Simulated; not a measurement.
# La35YO53 at 3 levels of theory: results, times and hardware

The system is a supercell of composition La35YO53 with a charge of +2 per cell. A run at the HSE06 level (89 atoms, 1×1×1 k mesh) took 9.5 min, on 8 threads of an Arm Neoverse V1.

Cell: 89 atoms, edges of 11.822, 11.822 and 12.376 Å, angles of 90°, 90° and 120°, 16.83 Å³ per atom. Single points with forces, computed with an electronic-structure code. Settings: no spin polarisation.

| Method | Basis | k mesh | Gap (eV) | Largest force (eV/Å) | Wall time | Hardware |
| --- | --- | --- | --- | --- | --- | --- |
| PBE | PAW (an earlier set), 420 eV | 1×1×1 shifted | 3.86 | 0.041 | 4.6 s | 1 × NVIDIA H100 + 4 threads, AMD EPYC 7R13 (Zen 3) |
| r²SCAN | PAW (an earlier set), 500 eV | 1×1×1 | 4.20 | 0.060 | 5.2 s | 1 × NVIDIA H100 + 4 threads, AMD EPYC 7R13 (Zen 3) |
| HSE06 | PAW (an earlier set), 420 eV | 1×1×1 | 5.24 | 0.186 | 9.5 min | 8 threads, Arm Neoverse V1 |
| HSE06 | PAW (an earlier set), 420 eV | 1×1×1 | 5.24 | 0.186 | 33 s | 1 × NVIDIA H100 + 4 threads, AMD EPYC 7R13 (Zen 3) |

No ratio to PBE is drawn for r²SCAN, HSE06 (CPU) or HSE06 (GPU), since the runs differ in hardware or settings.

The HSE06 (CPU) run was launched with `dft run input.yaml --threads 8 --pin off --max-ram 19783MiB --backend cpu --events-out ev --progress --plain --runs-dir out`.

Each time is the wall time of a single run on a shared host, where other jobs can slow it. Other jobs may have used the GPU too. The program was a development build of December 2026, and later builds may differ in speed. Gaps lie between the cell's highest filled and lowest empty level on the k mesh. Results belong to these settings; their convergence is not shown here.
